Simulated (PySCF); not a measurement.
Timings for C4H11NSi: CAM-B3LYP and PBE0

C4H11NSi (SMILES CN[SiH]1CCC1) has 17 atoms, and is taken here as neutral and with spin multiplicity 1. An NMR calculation at the PBE0/pcSseg-1 level (164 basis functions) finished in 43 s in PySCF, on 1 thread of an Intel Xeon at 2.5 GHz.

Neighbour distances include: Si–N 1.72 Å, Si–C 1.90 Å, C–N 1.44 Å, C–C 1.55 Å. TDDFT calculation with polarisability, computed with PySCF 2.14.0 (with in-house routines). Settings: def2-SVPD (212 functions); density fitting; continuum solvent, acetonitrile. CAM-B3LYP (6 singlets) took 78 s on 1 thread of an Intel Xeon at 2.5 GHz. Result: lowest singlet excitation 6.12 eV, HOMO–LUMO gap 9.30 eV.

The geometry is the same as above. NMR calculation, run with PySCF 2.14.0 (with in-house routines). Settings: pcSseg-1 (164 functions); density fitting; continuum solvent, methanol. PBE0 took 43 s on 1 thread of an Intel Xeon at 2.5 GHz. Result: mean C shielding 161.2 ppm, mean H shielding 29.29 ppm, HOMO–LUMO gap 7.88 eV.

Each time is the wall time of a single run on a host shared with other jobs, which makes it rough. Results belong to these settings; their convergence is not shown here.
